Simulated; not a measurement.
# The cost of calculations on BaHg

The system is a crystal of composition BaHg. A relaxation of cell and atoms at the r²SCAN level (2 atoms, 14×14×14 k mesh) took 71 s, on 1 thread of an Arm Neoverse V1. Every run below took under five minutes.

Starting cell: 2 atoms, space group Pm-3m, edges of 4.179 Å, angles of 90°, 36.48 Å³ per atom. Relaxations of cell and atoms, computed with an electronic-structure code. Settings: a 14×14×14 k mesh; no spin polarisation.

| Method | Basis | Relaxed volume (Å³/atom) | Gap (eV) | Wall time | Hardware |
| --- | --- | --- | --- | --- | --- |
| PBE-D3(BJ) | PAW, 420 eV | 35.08 | none | 38 s | 1 thread, Arm Neoverse V2 |
| r²SCAN | PAW, 500 eV | 36.23 | none | 71 s | 1 thread, Arm Neoverse V1 |

No cost ratio is given, since the runs differ in hardware and settings.

The r²SCAN run was launched with `dft run input.yaml --threads 1 --pin off --max-ram 2560MiB --backend cpu --events-out ev --progress --plain --runs-dir out`.

Times are wall-clock times, each measured once on a shared host, where other jobs can slow it. The times of the program are those of a development build of December 2026. Results belong to these settings; their convergence is not shown here.
